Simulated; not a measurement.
# The cost of calculations on Zr7SiO16

The system is a supercell of composition Zr7SiO16 with a charge of +1 per cell. A run at the HSE06 level (24 atoms, 1×1×1 shifted k mesh) finished in 24 s, on 8 threads of an AMD EPYC 9R45 (Zen 5), building on an earlier run. Every run below took under a minute.

Cell: 24 atoms, edges of 7.358 Å, angles of 121°, 121° and 88.2°, 11.55 Å³ per atom. Single points with forces, run with an electronic-structure code. Settings: a 1×1×1 shifted k mesh; spin-polarised; total moment held. Each run used 8 threads of an AMD EPYC 9R45 (Zen 5).
- PBE (plane waves to 550 eV with PAW (an earlier set)): 2.7 s; gap 0.18 eV, largest force 0.011 eV/Å, net moment 1.00 μB
- r²SCAN (plane waves to 500 eV with PAW (an earlier set)): 5.2 s; gap 0.20 eV, largest force 0.322 eV/Å, net moment 1.00 μB
- HSE06 (plane waves to 420 eV with PAW (an earlier set); started from an earlier run; also populations, field gradients and analysis of states): 24 s; gap 0.78 eV, largest force 0.340 eV/Å, net moment 1.00 μB

No ratio to PBE is drawn for r²SCAN or HSE06, since the runs differ in settings. At one k point in this cell, the results of HSE06 may be off.

The HSE06 run was launched with `dft run input.yaml --threads 8 --pin off --max-ram 18841MiB --backend cpu --events-out ev --progress --plain --runs-dir out`.

Times are wall-clock times, each measured once on a host shared with other jobs, which makes it rough. The times of the program are those of a development build of December 2026. With spin, its times can include a search for a lower state. Gaps lie between the cell's highest filled and lowest empty level on the k mesh. The 1×1×1 mesh is coarse, and a denser one would cost more. Results belong to these settings; their convergence is not shown here.
